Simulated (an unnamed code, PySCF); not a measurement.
# C8H7P at 4 levels of theory: results, times and hardware

C8H7P (SMILES Cc1ccc(C#P)cc1) has 16 atoms, and is taken here as neutral and with spin multiplicity 1. A run at the CCSD(T)/def2-SVP level (165 basis functions) needed 59 s in the unnamed code, on 4 threads of an Arm Neoverse V2.

Neighbour distances: C–P 1.57 Å, C–C 1.40 to 1.51 Å, C–H 1.10 to 1.11 Å. Single points, computed with the unnamed code. Hardware for each run: 4 threads of an Arm Neoverse V2.

| Method | Basis | Energy (hartree) | Correlation energy (hartree) | Wall time | Notes |
| --- | --- | --- | --- | --- | --- |
| MP2 | def2-TZVPP (388 functions) | −649.24435 | −1.41359 | 17 s | 13 frozen orbitals |
| CCSD(T) | def2-SVP (165 functions) | −648.65956 | −1.27545 | 59 s | 13 frozen orbitals |

No ratio is drawn from the two times, since the runs differ in settings.

Another geometry was used too. Neighbour distances: C–P 1.56 Å, C–C 1.38 to 1.50 Å, C–H 1.08 to 1.09 Å. NMR calculation with field gradients and a triplet excitation, computed with PySCF 2.14.0 (with in-house routines). Settings: pcSseg-1 (195 functions); density fitting; PBE0. Result: mean C shielding 58.0 ppm, mean H shielding 26.25 ppm, HOMO–LUMO gap 4.72 eV.

Neighbour distances: C–P 1.56 Å, C–C 1.38 to 1.50 Å, C–H 1.08 to 1.09 Å. Single point, run with the unnamed code. Settings: def2-SVP (165 functions); no search from other starts. r²SCAN-D4 took 2.6 s on 4 threads of an Arm Neoverse V2. Result: energy −649.84456 hartree.

The CCSD(T)/def2-SVP run was launched with `dft run input.yaml --threads 4 --pin off --max-ram 7830MiB --events-out events.jsonl --progress --plain --runs-dir runs`.

Each time is the wall time of a single run on a shared host, where other jobs can slow it. The times of the unnamed code are those of a development build of December 2026. Unless noted, its times include a search for a lower state from other starts. Results belong to these settings; their convergence is not shown here.
